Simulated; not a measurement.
# The cost of calculations on InBGeNH7SO

InBGeNH7SO has 13 atoms, and is taken here as neutral and with spin multiplicity 3, which need not be its ground state. A run at the CCSD(T)/ANO-RCC-VTZP level (333 basis functions) finished in 3.8 min, on one NVIDIA H100 GPU and 2 threads of an AMD EPYC 7R13 (Zen 3). Every run below took under five minutes.

Neighbour distances include: In–Ge 3.14 Å, In–S 2.80 Å, In–N 2.14 Å, Ge–S 2.30 Å. Single points, computed with an electronic-structure code. Settings: unrestricted.
- revPBE0 (def2-mTZVP, 177 functions; density fitting; core potential): 26 s on 2 threads of an AMD EPYC 7R13 (Zen 3); energy −2824.09441 hartree
- CCSD(T) (ANO-RCC-VTZP, 333 functions; 45 frozen orbitals): 3.8 min on one NVIDIA H100 GPU and 2 threads of an AMD EPYC 7R13 (Zen 3); energy −8532.94313 hartree, correlation energy −0.99630 hartree

No ratio is drawn from the two times, since the runs differ in hardware and settings.

The CCSD(T)/ANO-RCC-VTZP run was launched with `dft run in.yaml --threads 2 --pin off --events-out ev --progress --plain --max-ram 32768MiB --backend cuda --devices 0, --max-vram 18GiB`.

Times are wall-clock times, each measured once on a shared host, where other jobs can slow it. Other jobs may have used the GPU too. The program was a development build of December 2026, and later builds may differ in speed. Unless noted, its times include a search for a lower state from other starts. The results hold for the settings shown, and need not be converged.
